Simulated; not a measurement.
LaHf31O63 at 2 levels of theory: results, times and hardware

The system is a supercell of composition LaHf31O63 with a charge of −1 per cell. A run at the HSE06 level (95 atoms, 1×1×1 shifted k mesh) finished in 51 s, on one NVIDIA GB200 GPU and 8 threads of an Arm Neoverse V2.

Cell: 95 atoms, edges of 10.457, 10.035 and 10.083 Å, angles of 90°, 11.14 Å³ per atom. Single points with forces, populations and analysis of states, computed with an electronic-structure code. Settings: a 1×1×1 shifted k mesh; no spin polarisation; symmetry off. Each one ran with one NVIDIA GB200 GPU and 8 threads of an Arm Neoverse V2.

Method  Basis        Gap (eV)  Largest force (eV/Å)  Wall time
r²SCAN  PAW, 500 eV  1.36      0.286                 5.0 s
HSE06   PAW, 420 eV  1.95      0.324                 51 s

No cost ratio is given, since the runs differ in settings.

The HSE06 run was launched with:
    dft run in.yaml --threads 8 --pin off --max-ram 118750MiB --runs-dir r --events-out ev --progress --plain --backend cuda --devices 0, --max-vram 170GiB

Each time is the wall time of a single run on a shared host, where other jobs can slow it. Other jobs may have used the GPU too. The program was a development build of December 2026, and later builds may differ in speed. Gaps lie between the cell's highest filled and lowest empty level on the k mesh. The results hold for the settings shown, and need not be converged.
